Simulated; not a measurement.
# The cost of calculations on CH3AlSi

CH3AlSi has 6 atoms, and is taken here as neutral and with spin multiplicity 1. A run at the CCSD(T)/def2-TZVPP level (157 basis functions) finished in 7.5 s, on 2 threads of an Intel Xeon Platinum 8488C (Sapphire Rapids). Every run below took under ten seconds.

Neighbour distances include: Al–Si 2.72 Å, Si–C 1.68 Å, Al–C 1.94 Å, Al–H 1.58 to 1.59 Å. Single points, computed with an electronic-structure code. Settings: def2-TZVPP (157 functions). Each one ran with 2 threads of an Intel Xeon Platinum 8488C (Sapphire Rapids).

| Method | Energy (hartree) | Correlation energy (hartree) | HOMO–LUMO gap (eV) | Wall time | Notes |
| --- | --- | --- | --- | --- | --- |
| PBE-D4 | −571.44764 | – | – | 1.1 s |  |
| r²SCAN-D4 | −571.70292 | – | – | 1.6 s |  |
| B3LYP-D4 | −571.83920 | – | – | 1.4 s |  |
| PBE0-D4 | −571.49806 | – | 5.17 | 1.3 s |  |
| ωB97M-V | −571.73047 | – | – | 4.0 s |  |
| CCSD(T) | −570.81174 | −0.39501 | – | 7.5 s | 11 frozen orbitals |

On like hardware and at like settings, r²SCAN-D4 took about 1.6 times as long as PBE-D4, ωB97M-V about 3.8 times and CCSD(T) about 7.2 times.

The CCSD(T) run was launched with `dft run in.yaml --threads 2 --pin off --events-out ev --progress --plain --max-ram 4352MiB`.

Times are wall-clock times, each measured once on a host shared with other jobs, which makes it rough. The times of the program are those of a development build of December 2026. Unless noted, its times include a search for a lower state from other starts. Results belong to these settings; their convergence is not shown here.
